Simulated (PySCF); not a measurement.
# CNdO3 at 2 levels of theory: results, times and hardware

CNdO3 has 5 atoms, and is taken here with a charge of +2 and with spin multiplicity 1. A run at the TPSS level (86 basis functions) took 16 s in PySCF, on 2 threads of an Arm Neoverse V1, building on an earlier run.

Neighbour distances: Nd–O 1.97 Å, Nd–C 2.57 Å, C–O 1.15 to 1.42 Å. Single points with forces, computed with PySCF 2.14.0. Settings: Nd lcecp-2-SVP with ECP48, O def2-SVP, C def2-SVP (86 functions); density fitting; 2 f electrons in the core, outside the multiplicity; started from an earlier run. Each run used 2 threads of an Arm Neoverse V1.
- TPSS: 16 s; energy −302.87602 hartree, HOMO–LUMO gap 1.99 eV
- HF: 2.5 s; energy −301.00695 hartree, HOMO–LUMO gap 11.06 eV

No ratio is drawn from the two times, because of a start from an earlier run.

The TPSS run was launched with `OMP_NUM_THREADS=2 python run.py`.

Times are wall-clock times, each measured once on a shared host, where other jobs can slow it. Results belong to these settings; their convergence is not shown here.
